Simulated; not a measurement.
# C5H6BCl: results and run times by method

C5H6BCl (SMILES BC1=C(Cl)C=CC1) has 13 atoms, and is taken here as neutral and with spin multiplicity 1. A run at the CCSD(T)/def2-SVP level (132 basis functions) finished in 26 s, on 2 threads of an Arm Neoverse V2. Every run below took under a minute.

Neighbour distances include: C–Cl 1.71 Å, C–C 1.35 to 1.51 Å, B–C 1.52 Å, C–H 1.09 to 1.11 Å. Single points, run with an electronic-structure code. Each run used 2 threads of an Arm Neoverse V2.
- MP2 (def2-TZVPP, 312 functions; 11 frozen orbitals): 12 s; energy −678.14287 hartree, correlation energy −1.08373 hartree
- CCSD(T) (def2-SVP, 132 functions; 11 frozen orbitals): 26 s; energy −677.63060 hartree, correlation energy −0.96734 hartree

No cost ratio is given, since the runs differ in settings.

Another geometry was used too. Neighbour distances include: C–Cl 1.70 Å, C–C 1.34 to 1.51 Å, B–C 1.52 Å, C–H 1.07 to 1.09 Å. Single point, run with an electronic-structure code. Settings: def2-SVP (132 functions); no search from other starts. r²SCAN-D4 took 3.3 s on 2 threads of an Arm Neoverse V2. Result: energy −678.67678 hartree, HOMO–LUMO gap 3.35 eV.

The CCSD(T)/def2-SVP run was launched with `dft run input.yaml --threads 2 --pin off --max-ram 5220MiB --events-out events.jsonl --progress --plain --runs-dir runs`.

Times are wall-clock times, each measured once on a host shared with other jobs, which makes it rough. The program was a development build of December 2026, and later builds may differ in speed. Unless noted, its times include a search for a lower state from other starts. Results belong to these settings; their convergence is not shown here.
